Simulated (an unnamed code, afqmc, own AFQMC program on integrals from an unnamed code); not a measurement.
CH6ClGaOSi at 8 levels of theory: results, times and hardware

CH6ClGaOSi has 11 atoms, and is taken here as neutral and with spin multiplicity 3, which need not be its ground state. A run at the MP2/def2-QZVPP level (523 basis functions) needed 35 s in the unnamed code, on one NVIDIA H100 GPU and 1 thread of an AMD EPYC 7R13 (Zen 3).

Neighbour distances include: Ga–Cl 2.15 Å, Ga–O 1.77 Å, Ga–C 1.94 Å, Si–O 1.65 Å. The geometry need not be a minimum. Single points, run with the unnamed code. Settings: unrestricted. Hardware for each run: one NVIDIA H100 GPU and 1 thread of an AMD EPYC 7R13 (Zen 3).

Method   Basis                       Energy (hartree)  Correlation energy (hartree)  Wall time  Notes
PBE      def2-TZVP (220 functions)   −2790.71788       –                             12 s
r²SCAN   def2-TZVP (220 functions)   −2791.35643       –                             26 s
B3LYP    def2-TZVP (220 functions)   −2791.57119       –                             9.5 s
PBE0     def2-TZVP (220 functions)   −2790.81109       –                             7.0 s
ωB97M-V  def2-TZVP (220 functions)   −2791.25368       –                             22 s
B2PLYP   def2-TZVP (220 functions)   −2790.70505       –                             14 s       26 frozen orbitals
MP2      def2-TZVPP (278 functions)  −2788.64496       −0.74681                      20 s       26 frozen orbitals
MP2      def2-QZVPP (523 functions)  −2788.77818       −0.80887                      35 s       26 frozen orbitals

No ratio to PBE/def2-TZVP is drawn for the higher levels, because of different settings or searches for a lower state.

The geometry is the same as above. Single point, computed with afqmc (an in-house AFQMC program). Settings: def2-SVP (126 functions); unrestricted; 30 correlated electrons; integrals made beforehand. AFQMC/CISD (phaseless, with the CISD trial state; statistical error 0.61 millihartree) result: energy −2787.92611 hartree.

The MP2/def2-QZVPP run was launched with:
    dft run in.yaml --threads 1 --pin off --events-out ev --progress --plain --max-ram 16896MiB --backend cuda --devices 0, --max-vram 18GiB

Each time is the wall time of a single run on a shared host, where other jobs can slow it. Other jobs may have used the GPU too. The times of the unnamed code are those of a development build of December 2026. Unless noted, its times include a search for a lower state from other starts. Results belong to these settings; their convergence is not shown here.
